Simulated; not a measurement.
# What PBE and CCSD(T) cost for C2H4NSi

C2H4NSi has 8 atoms, and is taken here with a charge of −1 and with spin multiplicity 1. A run at the CCSD(T)/def2-TZVPPD level (227 basis functions) finished in 1.7 min, on 2 threads of an Arm Neoverse V2. Every run below took under five minutes.

Neighbour distances: Si–C 1.85 Å, C–N 1.18 to 1.32 Å, Si–H 1.53 Å, C–H 1.08 Å. Single points, computed with an electronic-structure code. Settings: def2-TZVPPD (227 functions). Each one ran with 2 threads of an Arm Neoverse V2.

| Method | Energy (hartree) | Correlation energy (hartree) | HOMO–LUMO gap (eV) | Wall time | Notes |
| --- | --- | --- | --- | --- | --- |
| PBE-D4 | −422.55984 | – | – | 2.4 s |  |
| r²SCAN-D4 | −422.76026 | – | – | 5.5 s |  |
| B3LYP-D4 | −422.90320 | – | – | 3.7 s |  |
| PBE0-D4 | −422.58303 | – | 4.30 | 3.3 s |  |
| ωB97M-V | −422.77999 | – | – | 12 s |  |
| CCSD(T) | −422.12914 | −0.72401 | – | 1.7 min | 8 frozen orbitals |

On like hardware and at like settings, r²SCAN-D4 took about 2.3 times as long as PBE-D4, ωB97M-V about 5.0 times and CCSD(T) about 43 times.

The CCSD(T) run was launched with `dft run in.yaml --threads 2 --pin off --events-out ev --progress --plain --max-ram 4352MiB`.

Times are wall-clock times, each measured once on a host shared with other jobs, which makes it rough. The times of the program are those of a development build of December 2026. Unless noted, its times include a search for a lower state from other starts. Results belong to these settings; their convergence is not shown here.
